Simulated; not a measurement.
# What PBE and CCSD(T) cost for CH7B2FSi

CH7B2FSi (SMILES BB(C)[SiH2]F) has 12 atoms, and is taken here as neutral and with spin multiplicity 1. A run at the CCSD(T)/def2-TZVPP level (264 basis functions) took 2.3 min, on 4 threads of an Arm Neoverse V1. Every run below took under five minutes.

Neighbour distances include: Si–F 1.61 Å, B–Si 2.03 Å, B–C 1.56 Å, B–B 1.62 Å. Single points, computed with an electronic-structure code. Hardware for each run: 4 threads of an Arm Neoverse V1.

| Method | Basis | Energy (hartree) | Correlation energy (hartree) | HOMO–LUMO gap (eV) | Dipole (D) | Wall time | Notes |
| --- | --- | --- | --- | --- | --- | --- | --- |
| PBE-D4 | def2-TZVPP (264 functions) | −481.05598 | – | 3.58 | 2.26 | 2.5 s | also forces |
| r²SCAN-D4 | def2-TZVPP (264 functions) | −481.31997 | – | 4.09 | 2.28 | 4.6 s | also forces |
| PBE0-D4 | def2-TZVPP (264 functions) | −481.10947 | – | 5.71 | – | 2.7 s |  |
| ωB97M-V | def2-TZVPP (264 functions) | −481.33951 | – | 9.76 | 2.29 | 11 s | also forces |
| ωB97X-V | def2-TZVPP (264 functions) | −481.34798 | – | 10.21 | – | 8.0 s |  |
| B2PLYP | def2-TZVPP (264 functions) | −481.17873 | – | – | – | 5.5 s | 9 frozen orbitals |
| MP2 | def2-QZVPP (508 functions) | −480.60965 | −0.80086 | – | – | 21 s | 9 frozen orbitals |
| CCSD(T) | def2-TZVPP (264 functions) | −480.61794 | −0.82736 | – | – | 2.3 min | 9 frozen orbitals |

With matching settings and hardware, r²SCAN-D4/def2-TZVPP took about 1.9 times as long as PBE-D4/def2-TZVPP, and ωB97M-V/def2-TZVPP about 4.5 times. No ratio to PBE-D4/def2-TZVPP is drawn for the other higher levels, since the runs differ in settings.

The CCSD(T)/def2-TZVPP run was launched with `dft run in.yaml --threads 4 --pin off --events-out ev --progress --plain --max-ram 10444MiB`.

Each time is the wall time of a single run on a shared host, where other jobs can slow it. The program was a development build of December 2026, and later builds may differ in speed. Unless noted, its times include a search for a lower state from other starts. Results belong to these settings; their convergence is not shown here.
